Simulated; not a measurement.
TaH at 14 levels of theory: results, times and hardware

TaH has 2 atoms, and is taken here with a charge of +1 and with spin multiplicity 6, which need not be its ground state. A run at the full CI/def2-TZVP level (46 basis functions) took 25 s, on 1 thread of an Arm Neoverse V2. Every run below took under a minute.

Neighbour distances: Ta–H 1.73 Å. Single points, computed with an electronic-structure code. Settings: core potential.

Method          Basis                       Energy (hartree)  Correlation energy (hartree)  Wall time  Hardware                                            Notes
LDA             def2-TZVP (46 functions)    −56.90085         –                             1.7 s      1 thread, Arm Neoverse V2                           unrestricted
PBE             def2-TZVP (46 functions)    −57.08472         –                             5.5 s      1 thread, Arm Neoverse V2                           unrestricted
B97M-V          def2-TZVP (46 functions)    −57.06084         –                             23 s       1 thread, Arm Neoverse V2                           unrestricted
r²SCAN          def2-TZVP (46 functions)    −57.09997         –                             8.0 s      1 thread, Arm Neoverse V2                           unrestricted
HF              def2-TZVP (46 functions)    −56.55333         –                             1.1 s      1 thread, Arm Neoverse V2                           unrestricted
B3LYP           def2-TZVP (46 functions)    −57.07578         –                             1.2 s      1 thread, Arm Neoverse V2                           unrestricted
PBE0            def2-TZVP (46 functions)    −57.05633         –                             1.1 s      1 thread, Arm Neoverse V2                           unrestricted
ωB97M-V         def2-TZVP (46 functions)    −56.96774         –                             15 s       1 thread, Arm Neoverse V2                           unrestricted
B2PLYP          def2-TZVP (46 functions)    −56.86988         –                             1.9 s      1 thread, Arm Neoverse V2                           4 frozen orbitals; unrestricted
RPA@PBE         def2-TZVP (46 functions)    −56.65738         −0.11441                      7.5 s      1 thread, Arm Neoverse V2                           4 frozen orbitals; unrestricted
SC-NEVPT2(5,7)  def2-SVPD (43 functions)    −56.56556         –                             1.7 s      1 thread, Arm Neoverse V2                           frozen core; restricted open-shell; density fitting
CCSD(T)         def2-TZVP (46 functions)    −56.59099         −0.03765                      2.2 s      1 thread, Arm Neoverse V2                           4 frozen orbitals; unrestricted
CCSD(T)         def2-QZVPP (111 functions)  −56.60601         −0.04840                      5.5 s      1 × NVIDIA H100 + 2 threads, AMD EPYC 7R13 (Zen 3)  4 frozen orbitals; unrestricted
CCSDT(Q)        def2-TZVP (46 functions)    −56.59109         −0.03776                      7.5 s      1 thread, Arm Neoverse V2                           4 frozen orbitals; unrestricted
full CI         def2-TZVP (46 functions)    −56.58640         –                             25 s       1 thread, Arm Neoverse V2                           4 frozen orbitals; restricted open-shell

No ratio to PBE/def2-TZVP is drawn for the higher levels, because of different hardware or settings or searches for a lower state. CCSDT(Q)/def2-TZVP lies 0.10 millihartree below CCSD(T)/def2-TZVP.

The full CI/def2-TZVP run was launched with:
    dft run in.yaml --threads 1 --pin off --events-out ev --progress --plain --max-ram 2393MiB

Times are wall-clock times, each measured once on a host shared with other jobs, which makes it rough. Other jobs may have used the GPU too. The program was a development build of December 2026, and later builds may differ in speed. Unless noted, its times include a search for a lower state from other starts. The results hold for the settings shown, and need not be converged.
